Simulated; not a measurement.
The cost of calculations on Y2Zr2O7

The system is a crystal of composition Y2Zr2O7. A run at the HSE06 level (11 atoms, 4×4×4 k mesh) took 69 s, on one NVIDIA H100 GPU and 2 threads of an AMD EPYC 7R13 (Zen 3).

Cell: 11 atoms, space group C2/m, edges of 5.858, 5.858 and 5.564 Å, angles of 95.8°, 95.8° and 107.4°, 16.33 Å³ per atom. Single points with forces, stress and bands on a path, run with an electronic-structure code. Settings: no spin polarisation. Each run used one NVIDIA H100 GPU and 2 threads of an AMD EPYC 7R13 (Zen 3).

Method  Basis        k mesh  Gap (eV)  Pressure (GPa)  Largest force (eV/Å)  Wall time  Notes
PBE     PAW, 420 eV  6×6×6   4.53      2.1             0.090                 5.4 s      also fields on a grid
r²SCAN  PAW, 500 eV  6×6×6   4.96      0.0             0.003                 6.2 s
HSE06   PAW, 420 eV  4×4×4   5.98      −1.2            0.174                 69 s       also fields on a grid
PBE0    PAW, 420 eV  4×4×4   6.71      −1.2            0.172                 68 s

No ratio to PBE is drawn for r²SCAN, HSE06 or PBE0, since the runs differ in settings.

Starting cell: 11 atoms, space group C2/m, edges of 5.913, 5.913 and 5.603 Å, angles of 96°, 96° and 108.2°, 16.64 Å³ per atom. Relaxations of cell and atoms, run with an electronic-structure code. Settings: a 4×4×4 k mesh; no spin polarisation. Each one ran with one NVIDIA H100 GPU and 2 threads of an AMD EPYC 7R13 (Zen 3).

Method  Basis        Relaxed volume (Å³/atom)  Gap (eV)  Wall time  Notes
PBEsol  PAW, 420 eV  16.09                     4.41      12 s
r²SCAN  PAW, 500 eV  16.33                     4.96      13 s       also fields on a grid

No cost ratio is given, since the runs differ in settings.

Each time is the wall time of a single run on a shared host, where other jobs can slow it. Other jobs may have used the GPU too. The program was a development build of December 2026, and later builds may differ in speed. Gaps are read on the k mesh, which can miss the band edges. Results belong to these settings; their convergence is not shown here.
